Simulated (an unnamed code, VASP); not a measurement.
# MgInI5: results and run times by method

The system is a crystal of composition MgInI5. A relaxation of cell and atoms at the r²SCAN+rVV10 level (7 atoms, 4×4×4 k mesh) needed 83 min in VASP, with 1 MPI rank on an AMD EPYC (Zen 5).

Starting cell: 7 atoms, space group P4/mmm, edges of 5.506, 5.506 and 7.817 Å, angles of 90°, 33.85 Å³ per atom. Relaxation of cell and atoms, run with VASP 6.6.1. Settings: plane waves to 660 eV with PAW (I, In_d, Mg); a 4×4×4 k mesh; no spin polarisation. r²SCAN+rVV10 took 83 min with 1 MPI rank on an AMD EPYC (Zen 5). Result: relaxed volume 34.94 Å³/atom, no gap.

The time of r²SCAN+rVV10 includes a first relaxation with PBE, which took 13 min.

Starting cell: 7 atoms, space group P4/mmm, edges of 5.545, 5.545 and 9.817 Å, angles of 90°, 43.11 Å³ per atom. Relaxation of cell and atoms, run with the unnamed code. Settings: plane waves to 420 eV with PAW; a 4×4×2 k mesh; no spin polarisation; PBEsol. Result: relaxed volume 33.85 Å³/atom, no gap.

Each step of the r²SCAN+rVV10 run was launched with `mpirun -np 1 vasp_std > vasp.out`.

Times are wall-clock times, each measured once on a shared host, where other jobs can slow it. Results belong to these settings; their convergence is not shown here.
